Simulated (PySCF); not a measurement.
# Timings for C5H9NOSi: revPBE, PBE0 and more

C5H9NOSi (SMILES N#CC1C[SiH2]CCO1) has 17 atoms, and is taken here as neutral and with spin multiplicity 1. An NMR calculation at the PBE0/pcSseg-1 level (188 basis functions) took 44 s in PySCF, on 1 thread of an Arm Neoverse N1.

Neighbour distances include: Si–C 1.90 to 1.91 Å, C–O 1.41 Å, C–N 1.14 Å, C–C 1.45 to 1.54 Å. NMR calculations, run with PySCF 2.14.0 (with in-house routines). Settings: pcSseg-1 (188 functions); density fitting.

| Method | Mean C shielding (ppm) | Mean H shielding (ppm) | HOMO–LUMO gap (eV) | Wall time | Hardware | Notes |
| --- | --- | --- | --- | --- | --- | --- |
| revPBE | 124.3 | 28.92 | 5.80 | 1.9 min | 1 thread, Intel Xeon Platinum 8259CL (Cascade Lake) | also field gradients |
| B97-2 | 128.7 | 29.07 | 8.08 | 40 s | 1 thread, Arm Neoverse N1 |  |
| PBE0 | 128.8 | 28.95 | 8.39 | 44 s | 1 thread, Arm Neoverse N1 | also field gradients |

No ratio to revPBE is drawn for B97-2 or PBE0, since the runs differ in hardware and settings.

Times are wall-clock times, each measured once on a shared host, where other jobs can slow it. The results hold for the settings shown, and need not be converged.
